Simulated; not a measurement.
Mg6S5F2: results and run times by method

Mg6S5F2 has 13 atoms, and is taken here with a charge of −1 and with spin multiplicity 2. A run at the B3LYP-D4/def2-SVP level (226 basis functions) needed 34 s, on 4 threads of an Arm Neoverse V1, building on an earlier run. Every run below took under a minute.

Neighbour distances: Mg–S 2.44 to 2.64 Å, Mg–Mg 2.99 to 3.27 Å, Mg–F 1.99 to 2.08 Å. Single points, run with an electronic-structure code. Settings: def2-SVP (226 functions); unrestricted; no search from other starts. Hardware for each run: 4 threads of an Arm Neoverse V1.

Method    Energy (hartree)  Wall time  Notes
PBE-D4    −3389.05839       17 s       started from an earlier run
B3LYP-D4  −3391.04305       34 s       started from an earlier run
PBE0-D4   −3389.34022       39 s

No ratio to PBE-D4 is drawn for B3LYP-D4 or PBE0-D4, because of different settings or a start from an earlier run. The highest filled level lies above zero in at least one run, where the extra charge is then held only by the finite basis.

The B3LYP-D4 run was launched with:
    dft run in.yaml --threads 4 --pin off --events-out ev --progress --plain --max-ram 6963MiB

Times are wall-clock times, each measured once on a shared host, where other jobs can slow it. The times of the program are those of a development build of December 2026. The results hold for the settings shown, and need not be converged.
